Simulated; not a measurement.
# The cost of calculations on TiClF3

TiClF3 has 5 atoms, and is taken here with a charge of −1 and with spin multiplicity 2. A run at the PBE0-D4/def2-TZVPD level (214 basis functions) took 16 s, on 4 threads of an Arm Neoverse V2, building on an earlier run.

Neighbour distances: Ti–Cl 2.19 Å, Ti–F 1.74 Å. Single points, run with an electronic-structure code. Settings: unrestricted. Each one ran with 4 threads of an Arm Neoverse V2.

| Method | Basis | Energy (hartree) | Wall time | Notes |
| --- | --- | --- | --- | --- |
| PBE-D4 | def2-TZVPD (214 functions) | −1609.00653 | 16 s | no search from other starts; started from an earlier run |
| r²SCAN-D4 | def2-TZVPD (214 functions) | −1609.51533 | 21 s | no search from other starts; started from an earlier run |
| B3LYP | aug-cc-pVDZ (155 functions) | −1609.63944 | 82 s | also forces |
| PBE0-D4 | def2-TZVPD (214 functions) | −1609.05573 | 16 s | no search from other starts; started from an earlier run |

No ratio to PBE-D4/def2-TZVPD is drawn for r²SCAN-D4/def2-TZVPD, B3LYP/aug-cc-pVDZ or PBE0-D4/def2-TZVPD, because of different settings or a start from an earlier run. The highest filled level lies above zero in at least one run, where the extra charge is then held only by the finite basis.

The PBE0-D4/def2-TZVPD run was launched with `dft run in.yaml --threads 4 --pin off --events-out ev --progress --plain --max-ram 3916MiB`.

Times are wall-clock times, each measured once on a host shared with other jobs, which makes it rough. The times of the program are those of a development build of December 2026. Unless noted, its times include a search for a lower state from other starts. The results hold for the settings shown, and need not be converged.
